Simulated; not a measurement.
# PbS2: results and run times by method

PbS2 has 3 atoms, and is taken here as neutral and with spin multiplicity 3, which need not be its ground state. A run at the CCSD(T)/def2-TZVPP level (134 basis functions) finished in 12 s, on 4 threads of an AMD EPYC 7R43 (Zen 3), building on an earlier run.

Neighbour distances: Pb–S 2.72 Å, S–S 2.00 Å. Single points, computed with an electronic-structure code. Settings: unrestricted; no search from other starts; core potential; started from an earlier run. Each one ran with 4 threads of an AMD EPYC 7R43 (Zen 3).

| Method | Basis | Energy (hartree) | Correlation energy (hartree) | Wall time | Notes |
| --- | --- | --- | --- | --- | --- |
| LDA | def2-TZVP (124 functions) | −986.32052 | – | 0.86 s |  |
| PBE-D4 | def2-TZVP (124 functions) | −989.01214 | – | 2.1 s |  |
| r²SCAN-D4 | def2-TZVP (124 functions) | −989.34902 | – | 3.5 s |  |
| HF | def2-TZVP (124 functions) | −986.95320 | – | 2.6 s |  |
| B3LYP-D4 | def2-TZVP (124 functions) | −989.41583 | – | 2.0 s |  |
| BHLYP-D4 | def2-TZVP (124 functions) | −989.18654 | – | 2.2 s |  |
| LC-ωPBE | def2-TZVP (124 functions) | −989.08842 | – | 2.9 s |  |
| MP2 | def2-TZVP (124 functions) | −987.65787 | −0.70466 | 1.7 s | 14 frozen orbitals |
| RPA@PBE | def2-TZVP (124 functions) | −987.92592 | −1.02030 | 2.7 s | 14 frozen orbitals |
| CCSD(T) | def2-TZVPP (134 functions) | −987.68803 | −0.73470 | 12 s | 14 frozen orbitals |

No ratio to PBE-D4/def2-TZVP is drawn for the higher levels, because of different settings or a start from an earlier run.

The CCSD(T)/def2-TZVPP run was launched with `dft run in.yaml --threads 4 --pin off --events-out ev --progress --plain --max-ram 3916MiB`.

Times are wall-clock times, each measured once on a host shared with other jobs, which makes it rough. The program was a development build of December 2026, and later builds may differ in speed. Results belong to these settings; their convergence is not shown here.
